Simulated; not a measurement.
# The cost of calculations on C2H3BOS

C2H3BOS (SMILES B1OC=CS1) has 8 atoms, and is taken here as neutral and with spin multiplicity 3, which need not be its ground state. A run at the PBE0/def2-TZVPD level (224 basis functions) finished in 30 s, on 2 threads of an Intel Xeon at 2.5 GHz (Skylake/Cascade Lake). Every run below took under a minute.

Neighbour distances include: C–S 1.75 Å, B–S 1.80 Å, C–O 1.35 Å, B–O 1.37 Å. Single point, run with an electronic-structure code. Settings: def2-TZVPD (224 functions); unrestricted. PBE0 took 30 s on 2 threads of an Intel Xeon at 2.5 GHz (Skylake/Cascade Lake). Result: energy −575.91947 hartree.

Another geometry was used too. Neighbour distances include: C–S 1.74 Å, B–S 1.80 Å, C–O 1.35 Å, B–O 1.35 Å. Single point, run with an electronic-structure code. Settings: def2-SVP (89 functions); unrestricted; no search from other starts. r²SCAN-D4 took 4.2 s on 2 threads of an Intel Xeon at 2.5 GHz (Skylake/Cascade Lake). Result: energy −575.79918 hartree.

The PBE0/def2-TZVPD run was launched with `dft run input.yaml --threads 2 --pin off --max-ram 4350MiB --events-out events.jsonl --progress --plain --runs-dir runs`.

Times are wall-clock times, each measured once on a host shared with other jobs, which makes it rough. The times of the program are those of a development build of December 2026. Unless noted, its times include a search for a lower state from other starts. The results hold for the settings shown, and need not be converged.
